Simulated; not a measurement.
# The cost of calculations on In2N2H8

In2N2H8 has 12 atoms, and is taken here as neutral and with spin multiplicity 1. A run at the CCSD(T)/def2-TZVPP level (274 basis functions) finished in 8.8 min, on 4 threads of an Arm Neoverse V1.

Neighbour distances: In–In 3.31 Å, In–N 2.22 Å, In–H 1.72 Å, N–H 1.01 Å. Single points, run with an electronic-structure code. Settings: core potential. Hardware for each run: 4 threads of an Arm Neoverse V1.

| Method | Basis | Energy (hartree) | Correlation energy (hartree) | HOMO–LUMO gap (eV) | Wall time | Notes |
| --- | --- | --- | --- | --- | --- | --- |
| LDA | def2-TZVPP (274 functions) | −493.08510 | – | 4.88 | 2.4 s |  |
| revPBE-D4 | def2-TZVPP (274 functions) | −494.75761 | – | 4.96 | 3.0 s |  |
| B97M-V | def2-TZVPP (274 functions) | −494.67331 | – | 5.38 | 13 s |  |
| r²SCAN-D4 | def2-TZVPP (274 functions) | −494.75892 | – | 5.64 | 7.0 s | also forces |
| BHLYP-D4 | def2-TZVPP (274 functions) | −494.45972 | – | 8.55 | 5.5 s |  |
| HSE06-D4 | def2-TZVPP (274 functions) | −494.53831 | – | 6.10 | 5.5 s |  |
| PBE0-D4 | def2-TZVPP (274 functions) | −494.54867 | – | 6.84 | 4.7 s |  |
| B2PLYP | def2-TZVPP (274 functions) | −494.15262 | – | – | 9.0 s | 10 frozen orbitals |
| MP2 | def2-QZVPP (518 functions) | −493.53571 | −1.46530 | – | 33 s | 10 frozen orbitals |
| RPA@PBE | def2-TZVPP (274 functions) | −493.61079 | −1.61949 | – | 11 s | 10 frozen orbitals |
| CCSD(T) | def2-TZVPP (274 functions) | −493.17457 | −1.11239 | – | 8.8 min | 10 frozen orbitals |

With matching settings and hardware, B2PLYP/def2-TZVPP took about 3.8 times as long as LDA/def2-TZVPP, RPA@PBE/def2-TZVPP about 4.7 times and CCSD(T)/def2-TZVPP about 230 times. No ratio to LDA/def2-TZVPP is drawn for r²SCAN-D4/def2-TZVPP or MP2/def2-QZVPP, since the runs differ in settings.

The CCSD(T)/def2-TZVPP run was launched with `dft run in.yaml --threads 4 --pin off --events-out ev --progress --plain --max-ram 11315MiB`.

Times are wall-clock times, each measured once on a shared host, where other jobs can slow it. The program was a development build of December 2026, and later builds may differ in speed. Unless noted, its times include a search for a lower state from other starts. Results belong to these settings; their convergence is not shown here.
